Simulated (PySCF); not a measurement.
# The cost of calculations on CH2NoO

CH2NoO has 5 atoms, and is taken here with a charge of +2 and with spin multiplicity 1. A run at the CAM-B3LYP level (125 basis functions) finished in 11 s in PySCF, on 2 threads of an Arm Neoverse V2, building on an earlier run. Every run below took under a minute.

Neighbour distances: No–O 2.23 Å, C–O 1.23 Å, C–H 1.11 Å. Single points with forces, computed with PySCF 2.14.0. Settings: No Stuttgart RSC 1997 with ECP60, O def2-SVP, C def2-SVP, H def2-SVP (125 functions); density fitting; started from an earlier run. Each run used 2 threads of an Arm Neoverse V2.

| Method | Energy (hartree) | HOMO–LUMO gap (eV) | Wall time |
| --- | --- | --- | --- |
| CAM-B3LYP | −1062.19456 | 7.87 | 11 s |
| TPSSh | −1062.20932 | 4.53 | 10 s |

No cost ratio is given, because of a start from an earlier run.

The CAM-B3LYP run was launched with `OMP_NUM_THREADS=2 python run.py`.

Each time is the wall time of a single run on a shared host, where other jobs can slow it. The results hold for the settings shown, and need not be converged.
